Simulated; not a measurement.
# The cost of calculations on Be2ZrTe4

The system is a crystal of composition Be2ZrTe4. A relaxation of cell and atoms at the r²SCAN+rVV10 level (7 atoms, 6×6×4 k mesh) finished in 1.8 min, on 4 threads of an Arm Neoverse V2. Every run below took under ten minutes.

Starting cell: 7 atoms, space group C2/m, edges of 7.942, 7.942 and 7.328 Å, angles of 124.1°, 124.1° and 27.3°, 24.75 Å³ per atom. Relaxation of cell and atoms, run with an electronic-structure code. Settings: plane waves to 500 eV with PAW; a 6×6×4 k mesh; no spin polarisation. r²SCAN+rVV10 took 1.8 min on 4 threads of an Arm Neoverse V2. Result: relaxed volume 25.97 Å³/atom, no gap.

Starting cell: 7 atoms, space group P1, edges of 7.954, 7.992 and 7.228 Å, angles of 124.4°, 124.5° and 27.3°, 24.47 Å³ per atom. Relaxation of cell and atoms, run with an electronic-structure code. Further output: fields on a grid. Settings: plane waves to 420 eV with PAW; a 6×6×4 k mesh; no spin polarisation. PBEsol took 5.4 min on 4 threads of an Arm Neoverse V2. Result: relaxed volume 25.70 Å³/atom, no gap.

The r²SCAN+rVV10 run was launched with `dft run input.yaml --threads 4 --pin off --max-ram 4608MiB --backend cpu --events-out ev --progress --plain --runs-dir out`.

Each time is the wall time of a single run on a shared host, where other jobs can slow it. The times of the program are those of a development build of December 2026. Results belong to these settings; their convergence is not shown here.
